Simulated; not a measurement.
# The cost of calculations on BSiH4Cl

BSiH4Cl has 7 atoms, and is taken here as neutral and with spin multiplicity 1. A run at the r²SCAN-D4/def2-SVP level (70 basis functions) finished in 2.0 s, on 1 thread of an Arm Neoverse V1.

Neighbour distances include: Si–Cl 2.23 Å, B–Cl 2.00 Å, B–Si 1.93 Å, Si–H 1.47 Å. Single points, run with an electronic-structure code. Each run used 1 thread of an Arm Neoverse V1.

| Method | Basis | Energy (hartree) | Wall time | Notes |
| --- | --- | --- | --- | --- |
| r²SCAN-D4 | def2-SVP (70 functions) | −776.60415 | 2.0 s | no search from other starts |
| HF | STO-3G (27 functions) | −766.88924 | 0.16 s |  |

No cost ratio is given, since the runs differ in settings.

The r²SCAN-D4/def2-SVP run was launched with `dft run input.yaml --threads 1 --pin off --max-ram 2610MiB --events-out events.jsonl --progress --plain --runs-dir runs`.

Times are wall-clock times, each measured once on a host shared with other jobs, which makes it rough. The program was a development build of December 2026, and later builds may differ in speed. Unless noted, its times include a search for a lower state from other starts. The results hold for the settings shown, and need not be converged.
